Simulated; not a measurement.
# Timings for CHOSi: PBE, CCSDT(Q) and more

CHOSi has 4 atoms, and is taken here with a charge of +1 and with spin multiplicity 3, which need not be its ground state. A run at the CCSDT(Q)/cc-pVTZ level (108 basis functions) took 1.8 min, on one NVIDIA H100 GPU and 2 threads of an AMD EPYC 7R13 (Zen 3). Every run below took under five minutes.

Neighbour distances: Si–O 1.53 Å, Si–C 1.82 Å, C–H 1.08 Å. Single points, computed with an electronic-structure code.

| Method | Basis | Energy (hartree) | Correlation energy (hartree) | Wall time | Hardware | Notes |
| --- | --- | --- | --- | --- | --- | --- |
| PBE | cc-pVTZ (108 functions) | −402.68828 | – | 6.0 s | 1 × NVIDIA H100 + 2 threads, AMD EPYC 7R13 (Zen 3) | unrestricted |
| r²SCAN | cc-pVTZ (108 functions) | −402.87824 | – | 8.5 s | 1 × NVIDIA H100 + 2 threads, AMD EPYC 7R13 (Zen 3) | unrestricted |
| HF | cc-pVTZ (108 functions) | −401.86810 | – | 11 s | 1 thread, AMD EPYC 7R13 (Zen 3) | unrestricted |
| B3LYP | cc-pVTZ (108 functions) | −402.97309 | – | 4.7 s | 1 × NVIDIA H100 + 2 threads, AMD EPYC 7R13 (Zen 3) | unrestricted |
| PBE0 | cc-pVTZ (108 functions) | −402.70138 | – | 4.6 s | 1 × NVIDIA H100 + 2 threads, AMD EPYC 7R13 (Zen 3) | unrestricted |
| ωB97M-V | cc-pVTZ (108 functions) | −402.90031 | – | 5.5 s | 1 × NVIDIA H100 + 2 threads, AMD EPYC 7R13 (Zen 3) | unrestricted |
| B2PLYP | cc-pVTZ (108 functions) | −402.74497 | – | 4.7 s | 1 × NVIDIA H100 + 2 threads, AMD EPYC 7R13 (Zen 3) | 7 frozen orbitals; unrestricted |
| MP2 | cc-pVDZ (51 functions) | −402.12550 | −0.37398 | 8.0 s | 1 thread, Arm Neoverse N1 | 7 frozen orbitals; restricted open-shell; also forces |
| RPA@PBE | cc-pVTZ (108 functions) | −402.51312 | −0.74255 | 4.5 s | 1 × NVIDIA H100 + 2 threads, AMD EPYC 7R13 (Zen 3) | 7 frozen orbitals; unrestricted |
| CCSD(T) | cc-pVTZ (108 functions) | −402.30253 | −0.49254 | 25 s | 1 × NVIDIA H100 + 2 threads, AMD EPYC 7R13 (Zen 3) | 7 frozen orbitals; restricted open-shell |
| CCSDT(Q) | cc-pVTZ (108 functions) | −402.30602 | −0.49603 | 1.8 min | 1 × NVIDIA H100 + 2 threads, AMD EPYC 7R13 (Zen 3) | 7 frozen orbitals; restricted open-shell |

No ratio to PBE/cc-pVTZ is drawn for the higher levels, because of different hardware or settings or searches for a lower state. ⟨S²⟩ of the unrestricted determinant reaches 2.89, against 2.00 for a pure spin state. CCSDT(Q)/cc-pVTZ lies 3.49 millihartree below CCSD(T)/cc-pVTZ.

The CCSDT(Q)/cc-pVTZ run was launched with `dft run in.yaml --threads 2 --pin off --events-out ev --progress --plain --max-ram 24576MiB --backend cuda --devices 0, --max-vram 18GiB`.

Times are wall-clock times, each measured once on a host shared with other jobs, which makes it rough. Other jobs may have used the GPU too. The times of the program are those of a development build of December 2026. Unless noted, its times include a search for a lower state from other starts. Results belong to these settings; their convergence is not shown here.
